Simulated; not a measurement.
What PBEsol and HSE06 cost for Ga33P32

The system is a supercell of composition Ga33P32 with a charge of +3 per cell. A run at the HSE06 level (65 atoms, 1×1×1 shifted k mesh) finished in 69 s, on one NVIDIA H100 GPU and 4 threads of an AMD EPYC 7R13 (Zen 3). Every run below took under five minutes.

Cell: 65 atoms, edges of 10.877 Å, angles of 90°, 19.80 Å³ per atom. Single point with forces, populations, fields on a grid and analysis of states, run with an electronic-structure code. Settings: plane waves to 420 eV with PAW; a 1×1×1 shifted k mesh; no spin polarisation; symmetry off. HSE06 took 69 s on one NVIDIA H100 GPU and 4 threads of an AMD EPYC 7R13 (Zen 3). Result: gap 0.80 eV, largest force 0.247 eV/Å.

Starting cell: 65 atoms, edges of 10.877 Å, angles of 90°, 19.80 Å³ per atom. Its atoms' positions may differ from those above. Relaxation of the atoms, computed with an electronic-structure code. Further output: populations. Settings: plane waves to 420 eV with PAW; a 1×1×1 shifted k mesh; no spin polarisation; symmetry off. PBEsol took 28 s on one NVIDIA H100 GPU and 4 threads of an AMD EPYC 7R13 (Zen 3). Result: gap 0.23 eV.

The HSE06 run was launched with:
    dft run in.yaml --threads 4 --pin off --max-ram 61750MiB --runs-dir r --events-out ev --progress --plain --backend cuda --devices 0, --max-vram 37GiB

Times are wall-clock times, each measured once on a host shared with other jobs, which makes it rough. Other jobs may have used the GPU too. The times of the program are those of a development build of December 2026. Gaps lie between the cell's highest filled and lowest empty level on the k mesh. The results hold for the settings shown, and need not be converged.
